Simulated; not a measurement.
# The cost of calculations on C2H2OSi

C2H2OSi (SMILES [CH]=C[Si-]=O) has 6 atoms, and is taken here with a charge of −1 and with spin multiplicity 2. A run at the r²SCAN-D4/def2-SVPD level (103 basis functions) needed 1.5 s, on 2 threads of an Intel Xeon 6975P-C (Granite Rapids).

Neighbour distances: Si–O 1.54 Å, Si–C 1.98 Å, C–C 1.30 Å, C–H 1.10 Å. Single points, computed with an electronic-structure code. Settings: unrestricted. Hardware for each run: 2 threads of an Intel Xeon 6975P-C (Granite Rapids).

| Method | Basis | Energy (hartree) | Wall time | Notes |
| --- | --- | --- | --- | --- |
| r²SCAN-D4 | def2-SVPD (103 functions) | −441.76890 | 1.5 s | no search from other starts |
| HF | STO-3G (26 functions) | −435.08066 | 0.34 s |  |

No ratio is drawn from the two times, since the runs differ in settings. The highest filled level lies above zero in at least one run, where the extra charge is then held only by the finite basis. ⟨S²⟩ of the unrestricted determinant reaches 1.61, against 0.75 for a pure spin state.

The r²SCAN-D4/def2-SVPD run was launched with `dft run input.yaml --threads 2 --pin off --max-ram 4350MiB --events-out events.jsonl --progress --plain --runs-dir runs`.

Times are wall-clock times, each measured once on a shared host, where other jobs can slow it. The times of the program are those of a development build of December 2026. Unless noted, its times include a search for a lower state from other starts. The results hold for the settings shown, and need not be converged.
